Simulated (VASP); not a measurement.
Timings for Li3Be: PBE, HSE06 and more

The system is a crystal of composition Li3Be. A run at the HSE06 level (4 atoms, 5×5×5 k mesh) took 30 min in VASP, with 1 MPI rank on an Intel Xeon Platinum 8488C (Sapphire Rapids).

Cell: 4 atoms, space group I4/mmm, edges of 4.814 Å, angles of 133.1°, 133.1° and 68.5°, 14.60 Å³ per atom. Single points with forces and stress, computed with VASP 6.6.1. Settings: no spin polarisation.

Method  Basis                    k mesh    Gap (eV)  Pressure (GPa)  Wall time  Hardware                                                 Notes
PBE     PAW (Be, Li_sv), 520 eV  10×10×10  none      –               34 s       1 MPI rank, Intel Xeon 6975P-C (Granite Rapids)
PBEsol  PAW (Be, Li_sv), 520 eV  9×9×9     none      –               24 s       1 MPI rank, Intel Xeon 6975P-C (Granite Rapids)
HSE06   PAW (Be, Li_sv), 650 eV  5×5×5     none      0.1             30 min     1 MPI rank, Intel Xeon Platinum 8488C (Sapphire Rapids)  also field gradients

No ratio to PBE is drawn for HSE06, since the runs differ in hardware and settings. The time of HSE06 includes a first step with PBE, which took 9.8 s.

Each step of the HSE06 run was launched with:
    mpirun -np 1 vasp_std > vasp.out

Times are wall-clock times, each measured once on a shared host, where other jobs can slow it. The 5×5×5 mesh is coarse, and a denser one would cost more. The results hold for the settings shown, and need not be converged.
